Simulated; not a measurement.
# What BCCD(T) and r²SCANh cost for CH8N2Sn

CH8N2Sn has 12 atoms, and is taken here with a charge of +1 and with spin multiplicity 2. A run at the r²SCANh-D3(BJ)/def2-mTZVPP level (143 basis functions) took 42 s, on 4 threads of an Arm Neoverse V2. Every run below took under a minute.

Neighbour distances include: Sn–N 2.03 Å, Sn–C 2.16 Å, C–N 1.46 Å, Sn–H 1.71 Å. Single points, run with an electronic-structure code. Settings: unrestricted. Each one ran with 4 threads of an Arm Neoverse V2.
- r²SCANh-D3(BJ) (def2-mTZVPP, 143 functions; density fitting; core potential): 42 s; energy −366.41489 hartree
- BCCD(T) (STO-3G, 50 functions; no frozen orbitals): 27 s; energy −6112.88421 hartree, correlation energy −0.23496 hartree

No ratio is drawn from the two times, since the runs differ in settings.

The r²SCANh-D3(BJ)/def2-mTZVPP run was launched with `dft run in.yaml --threads 4 --pin off --events-out ev --progress --plain --max-ram 10444MiB`.

Times are wall-clock times, each measured once on a shared host, where other jobs can slow it. The times of the program are those of a development build of December 2026. Unless noted, its times include a search for a lower state from other starts. The results hold for the settings shown, and need not be converged.
